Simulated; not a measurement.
# What PBE and CCSD(T) cost for B2N2

B2N2 has 4 atoms, and is taken here with a charge of +1 and with spin multiplicity 2. A run at the CCSD(T)/def2-TZVPP level (124 basis functions) finished in 11 s, on 4 threads of an Arm Neoverse V1, building on an earlier run.

Neighbour distances: B–N 1.40 Å, B–B 1.49 Å. Single points, run with an electronic-structure code. Settings: unrestricted. Hardware for each run: 4 threads of an Arm Neoverse V1.

| Method | Basis | Energy (hartree) | Correlation energy (hartree) | Wall time | Notes |
| --- | --- | --- | --- | --- | --- |
| PBE-D4 | def2-TZVP (124 functions) | −158.56344 | – | 0.80 s | no search from other starts; started from an earlier run |
| r²SCAN-D4 | def2-TZVP (124 functions) | −158.66995 | – | 1.8 s | no search from other starts; started from an earlier run |
| PBE0-D4 | def2-TZVP (124 functions) | −158.56320 | – | 1.1 s |  |
| PBE0-DH | STO-3G (20 functions) | −156.42201 | – | 0.60 s | 4 frozen orbitals; no search from other starts; also forces |
| CCSD(T) | def2-TZVPP (124 functions) | −158.40358 | −0.53834 | 11 s | 4 frozen orbitals; no search from other starts; started from an earlier run |

No ratio to PBE-D4/def2-TZVP is drawn for the higher levels, because of different settings or a start from an earlier run.

The CCSD(T)/def2-TZVPP run was launched with `dft run in.yaml --threads 4 --pin off --events-out ev --progress --plain --max-ram 3916MiB`.

Each time is the wall time of a single run on a host shared with other jobs, which makes it rough. The program was a development build of December 2026, and later builds may differ in speed. Unless noted, its times include a search for a lower state from other starts. Results belong to these settings; their convergence is not shown here.
